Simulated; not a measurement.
# Timings for LuCuS2: PBE, HSE06 and more

The system is a crystal of composition LuCuS2. A run at the HSE06 level (4 atoms, 6×6×4 k mesh) needed 2.5 min, on 2 threads of an Intel Xeon Platinum 8488C (Sapphire Rapids).

Cell: 4 atoms, space group P3m1, edges of 3.839, 3.839 and 6.069 Å, angles of 90°, 90° and 120°, 19.37 Å³ per atom. Single points with forces and stress, run with an electronic-structure code. Settings: no spin polarisation.
- PBE (plane waves to 420 eV with PAW; 12×12×4 mesh; also bands on a path): 10 s on 2 threads of an Intel Xeon Platinum 8488C (Sapphire Rapids); gap 1.35 eV, pressure 1.5 GPa, largest force 0.053 eV/Å
- r²SCAN (plane waves to 500 eV with PAW; 6×6×4 mesh): 10 s on 2 threads of an Arm Neoverse V1; gap 1.62 eV, pressure 0.0 GPa, largest force 0.002 eV/Å
- HSE06 (plane waves to 420 eV with PAW; 6×6×4 mesh; also bands on a path): 2.5 min on 2 threads of an Intel Xeon Platinum 8488C (Sapphire Rapids); gap 2.41 eV, pressure 1.9 GPa, largest force 0.160 eV/Å
- PBE0 (plane waves to 420 eV with PAW; 6×6×4 mesh; also bands on a path): 2.5 min on 2 threads of an Intel Xeon Platinum 8488C (Sapphire Rapids); gap 3.10 eV, pressure 1.8 GPa, largest force 0.157 eV/Å

No ratio to PBE is drawn for r²SCAN, HSE06 or PBE0, since the runs differ in hardware or settings.

Starting cell: 4 atoms, space group P3m1, edges of 3.864, 3.864 and 6.099 Å, angles of 90°, 90° and 120°, 19.72 Å³ per atom. Relaxations of cell and atoms, computed with an electronic-structure code. Further output: fields on a grid. Settings: a 12×12×4 k mesh; no spin polarisation. Hardware for each run: 2 threads of an Intel Xeon Platinum 8488C (Sapphire Rapids).
- PBEsol (plane waves to 420 eV with PAW): 48 s; relaxed volume 18.72 Å³/atom, gap 1.19 eV
- r²SCAN (plane waves to 500 eV with PAW): 86 s; relaxed volume 19.37 Å³/atom, gap 1.63 eV

No cost ratio is given, since the runs differ in settings.

The HSE06 run was launched with `dft run input.yaml --threads 2 --pin off --max-ram 2211MiB --backend cpu --events-out ev --progress --plain --runs-dir out`.

Each time is the wall time of a single run on a host shared with other jobs, which makes it rough. The program was a development build of December 2026, and later builds may differ in speed. Gaps are read on the k mesh, which can miss the band edges. The results hold for the settings shown, and need not be converged.
